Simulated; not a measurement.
Timings for C4H16AlN3Si: PBE, CCSD(T) and more

C4H16AlN3Si has 25 atoms, and is taken here as neutral and with spin multiplicity 1. A run at the CCSD(T)/def2-TZVPP level finished in 57 s, on one NVIDIA H100 GPU and 4 threads of an AMD EPYC 7R13 (Zen 3). Every run below took under a minute.

Neighbour distances include: Si–N 1.73 Å, Al–N 1.78 to 1.80 Å, C–N 1.44 Å, Si–H 1.49 to 1.50 Å. Single points, run with an electronic-structure code. Settings: def2-TZVPP. Each run used one NVIDIA H100 GPU and 4 threads of an AMD EPYC 7R13 (Zen 3).

Method     Energy (hartree)  Dipole (D)  Wall time  Notes
PBE-D4     −857.77614        1.26        2.7 s      also forces
r²SCAN-D4  −858.23975        1.27        3.6 s      also forces
B3LYP-D4   −858.57634        1.22        2.9 s      also forces
PBE0-D4    −857.86837        1.23        3.5 s      also forces
ωB97M-V    −858.28096        1.24        3.6 s      also forces
PBE-QIDH   −857.63841        –           3.0 s
MP2        −856.77967        –           2.6 s
CCSD(T)    −856.93088        –           57 s

No ratio to PBE-D4 is drawn for the higher levels, because of different settings or a GPU on a shared host.

Times are wall-clock times, each measured once on a host shared with other jobs, which makes it rough. Other jobs may have used the GPU too. The times of the program are those of a development build of December 2026. Unless noted, its times include a search for a lower state from other starts. Results belong to these settings; their convergence is not shown here.
